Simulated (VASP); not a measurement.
# The cost of calculations on CmB12

The system is a crystal of composition CmB12. A run at the r²SCAN level (13 atoms, 6×6×6 k mesh) finished in 19 min in VASP, with 1 MPI rank on an Intel Xeon.

Cell: 13 atoms, space group Fm-3m, edges of 5.312 Å, angles of 60°, 8.15 Å³ per atom. Single points with forces and stress, run with VASP 6.6.1. Settings: a 6×6×6 k mesh.

| Method | Basis | Gap (eV) | Pressure (GPa) | Largest force (eV/Å) | Net moment (μB) | Wall time | Hardware | Notes |
| --- | --- | --- | --- | --- | --- | --- | --- | --- |
| PBE | PAW (B, Cm), 500 eV | none | −9.2 | 0.186 | – | 92 s | 1 MPI rank, AMD EPYC (Zen 5) | no spin polarisation; also fields on a grid |
| r²SCAN | PAW (B, Cm), 800 eV | none | 0.7 | 0.009 | 6.93 | 19 min | 1 MPI rank, Intel Xeon | spin-polarised; also populations |

No cost ratio is given, since the runs differ in hardware and settings. The time of r²SCAN includes a first step with PBE, which took 6.4 min.

Each step of the r²SCAN run was launched with `mpirun -np 1 vasp_std > vasp.out`.

Each time is the wall time of a single run on a host shared with other jobs, which makes it rough. Some runs may not have reached the lowest state. Results belong to these settings; their convergence is not shown here.
